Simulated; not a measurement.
# What HF and r²SCAN cost for CHGeO2

CHGeO2 (SMILES [CH-]=O.[O+]#[Ge-]) has 5 atoms, and is taken here with a charge of −1 and with spin multiplicity 1. A run at the r²SCAN-D4/def2-SVPD level (112 basis functions) finished in 0.56 s, on 2 threads of an AMD EPYC 9B45 (Zen 5).

Neighbour distances: Ge–O 1.62 Å, C–O 1.24 Å, C–H 1.27 Å. No bond of normal length joins CHO and GeO, which come within 2.33 Å. Single points, computed with an electronic-structure code. Hardware for each run: 2 threads of an AMD EPYC 9B45 (Zen 5).
- r²SCAN-D4 (def2-SVPD, 112 functions; no search from other starts): 0.56 s; energy −2265.64779 hartree
- HF (STO-3G, 34 functions): 0.10 s; energy −2237.12087 hartree

No cost ratio is given, since the runs differ in settings.

The r²SCAN-D4/def2-SVPD run was launched with `dft run input.yaml --threads 2 --pin off --max-ram 4350MiB --events-out events.jsonl --progress --plain --runs-dir runs`.

Times are wall-clock times, each measured once on a host shared with other jobs, which makes it rough. The times of the program are those of a development build of December 2026. Unless noted, its times include a search for a lower state from other starts. The results hold for the settings shown, and need not be converged.
